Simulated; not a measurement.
# LiBrF at 2 levels of theory: results, times and hardware

LiBrF has 3 atoms, and is taken here with a charge of −1 and with spin multiplicity 1. A run at the PBE0-D4/def2-SVPD level (76 basis functions) took 1.8 s, on 1 thread of an Arm Neoverse V2. Every run below took under ten seconds.

Neighbour distances: Li–F 1.94 Å. No bond of normal length joins Br and LiF, which come within 3.98 Å. Single points with forces, run with an electronic-structure code.

| Method | Basis | Energy (hartree) | Wall time | Hardware |
| --- | --- | --- | --- | --- |
| HF | def2-TZVPD (114 functions) | −2679.47997 | 2.5 s | 1 thread, Arm Neoverse N1 |
| PBE0-D4 | def2-SVPD (76 functions) | −2680.87639 | 1.8 s | 1 thread, Arm Neoverse V2 |

No ratio is drawn from the two times, since the runs differ in hardware and settings.

The PBE0-D4/def2-SVPD run was launched with `dft run input.yaml --threads 1 --pin off --max-ram 2560MiB --backend cpu --events-out ev --progress --plain --runs-dir out`.

Times are wall-clock times, each measured once on a shared host, where other jobs can slow it. The program was a development build of December 2026, and later builds may differ in speed. Unless noted, its times include a search for a lower state from other starts. Results belong to these settings; their convergence is not shown here.
